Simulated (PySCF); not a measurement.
# Timings for C4H17N3Si3: CAM-B3LYP and PBE0

C4H17N3Si3 (SMILES CC(C)(C)N1[SiH2]N[SiH2]N[SiH2]1) has 27 atoms, and is taken here as neutral and with spin multiplicity 1. An NMR calculation at the PBE0/pcSseg-1 level (276 basis functions) took 3.9 min in PySCF, on 1 thread of an Intel Xeon at 2.5 GHz.

Neighbour distances include: Si–N 1.73 to 1.76 Å, C–N 1.48 Å, C–C 1.53 Å, Si–H 1.49 to 1.50 Å. NMR calculations, computed with PySCF 2.14.0 (with in-house routines). Settings: pcSseg-1 (276 functions); density fitting. Each one ran with 1 thread of an Intel Xeon at 2.5 GHz.

| Method | Mean C shielding (ppm) | Mean H shielding (ppm) | HOMO–LUMO gap (eV) | Wall time | Notes |
| --- | --- | --- | --- | --- | --- |
| CAM-B3LYP | 144.9 | 28.77 | 9.64 | 5.3 min |  |
| PBE0 | 147.0 | 28.63 | 7.24 | 3.9 min | also field gradients |

No cost ratio is given, since the runs differ in settings.

Each time is the wall time of a single run on a host shared with other jobs, which makes it rough. The results hold for the settings shown, and need not be converged.
